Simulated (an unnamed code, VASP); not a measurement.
How long does r²SCAN take for BaWO4?

The system is a crystal of composition BaWO4. A relaxation of cell and atoms at the r²SCAN+rVV10 level (6 atoms, 6×6×6 k mesh) finished in 21 min in VASP, with 1 MPI rank on an AMD EPYC (Zen 5).

Starting cell: 6 atoms, space group F-43m, edges of 4.608 Å, angles of 60°, 11.53 Å³ per atom. Relaxation of cell and atoms, run with VASP 6.6.1. Settings: plane waves to 660 eV with PAW (Ba_sv, O, W_sv); a 6×6×6 k mesh; no spin polarisation. r²SCAN+rVV10 took 21 min with 1 MPI rank on an AMD EPYC (Zen 5). Result: relaxed volume 12.07 Å³/atom, no gap.

The time of r²SCAN+rVV10 includes a first relaxation with PBE, which took 2.5 min.

Starting cell: 6 atoms, space group F-43m, edges of 5.249 Å, angles of 60°, 17.04 Å³ per atom. Relaxation of cell and atoms, run with the unnamed code. Settings: plane waves to 420 eV with PAW; a 6×6×6 k mesh; no spin polarisation; PBEsol. Result: relaxed volume 11.53 Å³/atom, no gap.

Each step of the r²SCAN+rVV10 run was launched with:
    mpirun -np 1 vasp_std > vasp.out

Times are wall-clock times, each measured once on a host shared with other jobs, which makes it rough. The unnamed code was a development build of December 2026. Results belong to these settings; their convergence is not shown here.
